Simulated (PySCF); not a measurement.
The cost of calculations on C4H10Si

C4H10Si (SMILES CC[Si]CC) has 15 atoms, and is taken here as neutral and with spin multiplicity 1. A run at the PBE0/def2-SVP level (124 basis functions) finished in 1.7 min in PySCF, on 1 thread of an Intel Xeon at 2.7 GHz. Every run below took under five minutes.

Neighbour distances: Si–C 1.90 to 1.91 Å, C–C 1.52 to 1.54 Å, C–H 1.09 to 1.11 Å. Single points with forces, computed with PySCF 2.14.0. Each one ran with 1 thread of an Intel Xeon at 2.7 GHz.

Method  Basis                     Energy (hartree)  HOMO–LUMO gap (eV)  Dipole (D)  Wall time  Notes
TPSS    pcseg-1 (124 functions)   −447.88515        2.03                1.63        2.8 min
HF      def2-SVP (124 functions)  −445.96353        9.51                1.50        26 s
B3LYP   6-31G* (99 functions)     −447.88661        3.39                1.56        74 s       Cartesian functions
PBE0    def2-SVP (124 functions)  −447.35421        3.79                1.57        1.7 min

At the same numerical settings on the same kind of machine, PBE0/def2-SVP took about 3.9 times as long as HF/def2-SVP. No ratio to HF/def2-SVP is drawn for B3LYP/6-31G*, since the runs differ in settings.

The PBE0/def2-SVP run was launched with:
    OMP_NUM_THREADS=1 python calc.py

Times are wall-clock times, each measured once on a host shared with other jobs, which makes it rough. Results belong to these settings; their convergence is not shown here.
